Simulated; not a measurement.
# Timings for C6H19GeN3: PBE, PBE0 and more

C6H19GeN3 has 29 atoms, and is taken here as neutral and with spin multiplicity 3, which need not be its ground state. A run at the PBE0-D4/def2-TZVP level (441 basis functions) finished in 12 s, on one NVIDIA H100 GPU and 2 threads of an AMD EPYC 7R13 (Zen 3). Every run below took under a minute.

Neighbour distances: Ge–N 1.85 to 1.86 Å, C–N 1.45 Å, Ge–H 1.56 Å, C–H 1.11 to 1.12 Å. Single points, run with an electronic-structure code. Settings: def2-TZVP (441 functions); unrestricted; no search from other starts; density fitting. Each one ran with one NVIDIA H100 GPU and 2 threads of an AMD EPYC 7R13 (Zen 3).

| Method | Energy (hartree) | Wall time | Notes |
| --- | --- | --- | --- |
| PBE-D4 | −2480.47543 | 11 s | started from an earlier run |
| r²SCAN-D4 | −2481.05050 | 11 s | started from an earlier run |
| PBE0-D4 | −2480.55931 | 12 s |  |

No ratio to PBE-D4 is drawn for r²SCAN-D4 or PBE0-D4, because of different settings or a start from an earlier run.

The PBE0-D4 run was launched with `dft run in.yaml --threads 2 --pin off --events-out ev --progress --plain --max-ram 32768MiB --backend cuda --devices 0, --max-vram 18GiB`.

Each time is the wall time of a single run on a host shared with other jobs, which makes it rough. Other jobs may have used the GPU too. The program was a development build of December 2026, and later builds may differ in speed. Results belong to these settings; their convergence is not shown here.
